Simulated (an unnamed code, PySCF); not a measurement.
# How long does CCSD(T) take for C4H7OP?

C4H7OP (SMILES O=[PH]1CC=CC1) has 13 atoms, and is taken here as neutral and with spin multiplicity 1. A run at the CCSD(T)/def2-SVP level (123 basis functions) needed 20 s in the unnamed code, on 2 threads of an Intel Xeon at 2.7 GHz.

Neighbour distances include: P–O 1.50 Å, C–P 1.85 Å, C–C 1.34 to 1.51 Å, P–H 1.43 Å. Single points, computed with the unnamed code. Hardware for each run: 2 threads of an Intel Xeon at 2.7 GHz.
- MP2 (def2-TZVPP, 295 functions; 10 frozen orbitals): 12 s; energy −572.30905 hartree, correlation energy −1.04803 hartree
- CCSD(T) (def2-SVP, 123 functions; 10 frozen orbitals): 20 s; energy −571.78235 hartree, correlation energy −0.92870 hartree

No cost ratio is given, since the runs differ in settings.

Another geometry was used too. Neighbour distances include: P–O 1.46 Å, C–P 1.84 Å, C–C 1.32 to 1.50 Å, P–H 1.40 Å. NMR calculation with field gradients and fields on a grid, computed with PySCF 2.14.0 (with in-house routines). Settings: pcSseg-1 (144 functions); density fitting; PBE0. Result: mean C shielding 103.1 ppm, mean H shielding 27.54 ppm, HOMO–LUMO gap 7.58 eV.

Neighbour distances include: P–O 1.46 Å, C–P 1.84 Å, C–C 1.32 to 1.50 Å, P–H 1.40 Å. Single point, run with the unnamed code. Settings: def2-SVP (123 functions); no search from other starts. r²SCAN-D4 took 1.9 s on 2 threads of an Intel Xeon at 2.7 GHz. Result: energy −572.76808 hartree.

The CCSD(T)/def2-SVP run was launched with `dft run input.yaml --threads 2 --pin off --max-ram 4350MiB --events-out events.jsonl --progress --plain --runs-dir runs`.

Times are wall-clock times, each measured once on a host shared with other jobs, which makes it rough. The times of the unnamed code are those of a development build of December 2026. Unless noted, its times include a search for a lower state from other starts. Results belong to these settings; their convergence is not shown here.
